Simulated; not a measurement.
# NaLuO2: results and run times by method

The system is a crystal of composition NaLuO2. A run at the HSE06 level (8 atoms, 4×4×4 k mesh) took 1.7 min, on 4 threads of an Arm Neoverse V1. Every run below took under five minutes.

Cell: 8 atoms, space group I4_1/amd, edges of 5.909 Å, angles of 135°, 135° and 65.5°, 12.70 Å³ per atom. Single points with forces, stress and bands on a path, computed with an electronic-structure code. Settings: no spin polarisation. Each run used 4 threads of an Arm Neoverse V1.

| Method | Basis | k mesh | Gap (eV) | Pressure (GPa) | Largest force (eV/Å) | Wall time | Notes |
| --- | --- | --- | --- | --- | --- | --- | --- |
| PBE | PAW, 420 eV | 8×8×8 | 3.94 | 4.0 | 0.060 | 11 s |  |
| r²SCAN | PAW, 500 eV | 8×8×8 | 4.57 | 0.0 | 0.000 | 15 s |  |
| HSE06 | PAW, 420 eV | 4×4×4 | 5.73 | 1.2 | 0.025 | 1.7 min | also fields on a grid |
| PBE0 | PAW, 420 eV | 4×4×4 | 6.45 | 1.2 | 0.021 | 1.8 min |  |

No ratio to PBE is drawn for r²SCAN, HSE06 or PBE0, since the runs differ in settings.

Starting cell: 8 atoms, space group I4_1/amd, edges of 6.000 Å, angles of 135.3°, 135.3° and 65°, 13.15 Å³ per atom. Relaxation of cell and atoms, computed with an electronic-structure code. Settings: plane waves to 500 eV with PAW; an 8×8×8 k mesh; no spin polarisation. r²SCAN took 52 s on 4 threads of an Arm Neoverse V1. Result: relaxed volume 12.70 Å³/atom, gap 4.57 eV.

The HSE06 run was launched with `dft run input.yaml --threads 4 --pin off --max-ram 5529MiB --backend cpu --events-out ev --progress --plain --runs-dir out`.

Times are wall-clock times, each measured once on a host shared with other jobs, which makes it rough. The times of the program are those of a development build of December 2026. Gaps are read on the k mesh, which can miss the band edges. The results hold for the settings shown, and need not be converged.
